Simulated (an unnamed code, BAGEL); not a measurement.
# The cost of calculations on C2H6O3S

C2H6O3S has 12 atoms, and is taken here with a charge of +1 and with spin multiplicity 2. A run at the PBE-QIDH/def2-SVP level (118 basis functions) took 25 s in the unnamed code, on 4 threads of an Arm Neoverse V1. Every run below took under a minute.

Neighbour distances: S–O 1.44 to 1.63 Å, C–O 1.42 to 1.43 Å, C–H 1.09 Å. Single point, computed with BAGEL 1.2.2. Settings: ANO-RCC-VTZP (268 functions); unrestricted; DKH2; density fitting with tzvpp-jkfit. HF took 46 s on 1 thread of an Intel Xeon at 2.3 GHz. Result: energy −702.38221 hartree.

Another geometry was used too. Neighbour distances: S–O 1.41 to 1.92 Å, C–O 1.17 to 1.58 Å, C–H 0.94 to 1.23 Å. No bond of normal length joins C2H5O3S and H, which come within 1.35 Å. The geometry need not be a minimum. Single point with forces, run with the unnamed code. Settings: def2-SVP (118 functions); unrestricted; density fitting. PBE-QIDH (10 frozen orbitals) took 25 s on 4 threads of an Arm Neoverse V1. Result: energy −701.93865 hartree.

The PBE-QIDH/def2-SVP run was launched with `dft run in.yaml --threads 4 --pin off --events-out ev --progress --plain --max-ram 10444MiB`.

Times are wall-clock times, each measured once on a host shared with other jobs, which makes it rough. The times of the unnamed code are those of a development build of December 2026. Unless noted, its times include a search for a lower state from other starts. The results hold for the settings shown, and need not be converged.
